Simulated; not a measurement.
# What PBE and MP2 cost for Ti2Si5

Ti2Si5 has 7 atoms, and is taken here as neutral and with spin multiplicity 5, which need not be its ground state. A run at the MP2/def2-TZVP level (275 basis functions) finished in 95 s, on 4 threads of an Arm Neoverse V1, building on an earlier run. Every run below took under five minutes.

Neighbour distances: Ti–Ti 2.45 Å, Ti–Si 2.56 to 2.95 Å, Si–Si 2.29 to 2.36 Å. Single points, run with an electronic-structure code. Settings: def2-TZVP (275 functions); unrestricted; no search from other starts; started from an earlier run. Hardware for each run: 4 threads of an Arm Neoverse V1.

| Method | Energy (hartree) | Correlation energy (hartree) | Wall time | Notes |
| --- | --- | --- | --- | --- |
| PBE-D4 | −3145.27369 | – | 17 s |  |
| r²SCAN-D4 | −3146.21240 | – | 47 s |  |
| PBE0-D4 | −3145.37835 | – | 40 s |  |
| r²SCAN0-D4 | −3146.09597 | – | 1.7 min |  |
| PBE-QIDH | −3144.64842 | – | 88 s | 35 frozen orbitals |
| MP2 | −3142.49187 | −1.13765 | 95 s | 35 frozen orbitals |

No ratio to PBE-D4 is drawn for the higher levels, because of a start from an earlier run. ⟨S²⟩ of the unrestricted determinant reaches 7.92, against 6.00 for a pure spin state.

The MP2 run was launched with `dft run in.yaml --threads 4 --pin off --events-out ev --progress --plain --max-ram 4787MiB`.

Each time is the wall time of a single run on a shared host, where other jobs can slow it. The times of the program are those of a development build of December 2026. The results hold for the settings shown, and need not be converged.
